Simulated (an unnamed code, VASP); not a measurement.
# SrPd2O3: results and run times by method

The system is a crystal of composition SrPd2O3. A relaxation of cell and atoms at the r²SCAN+rVV10 level (6 atoms, 6×6×6 k mesh) finished in 3.0 h in VASP, with 1 MPI rank on an AMD EPYC (Zen 5).

Starting cell: 6 atoms, space group Cmmm, edges of 5.478, 5.478 and 3.490 Å, angles of 90°, 90° and 125.7°, 14.16 Å³ per atom. Relaxation of cell and atoms, run with VASP 6.6.1. Settings: plane waves to 660 eV with PAW (O, Pd, Sr_sv); a 6×6×6 k mesh; no spin polarisation. r²SCAN+rVV10 took 3.0 h with 1 MPI rank on an AMD EPYC (Zen 5). Result: relaxed volume 14.45 Å³/atom, no gap.

The time of r²SCAN+rVV10 includes a first relaxation with PBE, which took 57 min.

Starting cell: 6 atoms, space group P1, edges of 5.437, 5.443 and 3.540 Å, angles of 89.9°, 89.7° and 125.4°, 14.24 Å³ per atom. Relaxation of cell and atoms, computed with the unnamed code. Settings: plane waves to 420 eV with PAW; a 4×4×6 k mesh; no spin polarisation; PBEsol. Result: relaxed volume 15.11 Å³/atom, no gap.

Each step of the r²SCAN+rVV10 run was launched with `mpirun -np 1 vasp_std > vasp.out`.

Each time is the wall time of a single run on a shared host, where other jobs can slow it. The unnamed code was a development build of December 2026. The results hold for the settings shown, and need not be converged.
